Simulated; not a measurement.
# C2H6CaSn: results and run times by method

C2H6CaSn has 10 atoms, and is taken here as neutral and with spin multiplicity 3, which need not be its ground state. A run at the PBE0/def2-TZVPD level (220 basis functions) needed 79 s, on 2 threads of an Arm Neoverse V1. Every run below took under five minutes.

Neighbour distances include: Ca–Sn 3.08 Å, Ca–C 2.30 to 2.62 Å, C–C 1.35 Å, Sn–H 1.86 to 1.87 Å. Single point, run with an electronic-structure code. Settings: def2-TZVPD (220 functions); unrestricted; core potential. PBE0 took 79 s on 2 threads of an Arm Neoverse V1. Result: energy −971.30066 hartree.

Neighbour distances include: Ca–Sn 3.08 Å, Ca–C 2.30 to 2.62 Å, C–C 1.35 Å, Sn–H 1.86 to 1.87 Å. Single point, computed with an electronic-structure code. Settings: def2-SVP (108 functions); unrestricted; no search from other starts; core potential. r²SCAN-D4 took 6.9 s on 2 threads of an Arm Neoverse V1. Result: energy −971.39883 hartree.

The PBE0/def2-TZVPD run was launched with `dft run input.yaml --threads 2 --pin off --max-ram 4350MiB --events-out events.jsonl --progress --plain --runs-dir runs`.

Times are wall-clock times, each measured once on a shared host, where other jobs can slow it. The times of the program are those of a development build of December 2026. Unless noted, its times include a search for a lower state from other starts. The results hold for the settings shown, and need not be converged.
